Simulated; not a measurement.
# The cost of calculations on C6H7Br3Ti

C6H7Br3Ti has 17 atoms, and is taken here as neutral and with spin multiplicity 3, which need not be its ground state. A run at the PBE0-D4/def2-TZVP level (417 basis functions) finished in 15 s, on one NVIDIA H100 GPU and 2 threads of an AMD EPYC 7R13 (Zen 3). Every run below took under a minute.

Neighbour distances: Ti–Br 2.38 Å, Ti–C 2.35 to 2.36 Å, C–C 1.42 to 1.49 Å, C–H 1.09 to 1.10 Å. Single points, computed with an electronic-structure code. Settings: def2-TZVP (417 functions); unrestricted; no search from other starts; density fitting. Hardware for each run: one NVIDIA H100 GPU and 2 threads of an AMD EPYC 7R13 (Zen 3).
- PBE-D4 (started from an earlier run): 10 s; energy −8803.35944 hartree
- r²SCAN-D4 (started from an earlier run): 13 s; energy −8804.82772 hartree
- PBE0-D4: 15 s; energy −8803.66177 hartree

No ratio to PBE-D4 is drawn for r²SCAN-D4 or PBE0-D4, because of different settings or a start from an earlier run.

The PBE0-D4 run was launched with `dft run in.yaml --threads 2 --pin off --events-out ev --progress --plain --max-ram 32768MiB --backend cuda --devices 0, --max-vram 18GiB`.

Times are wall-clock times, each measured once on a shared host, where other jobs can slow it. Other jobs may have used the GPU too. The program was a development build of December 2026, and later builds may differ in speed. Results belong to these settings; their convergence is not shown here.
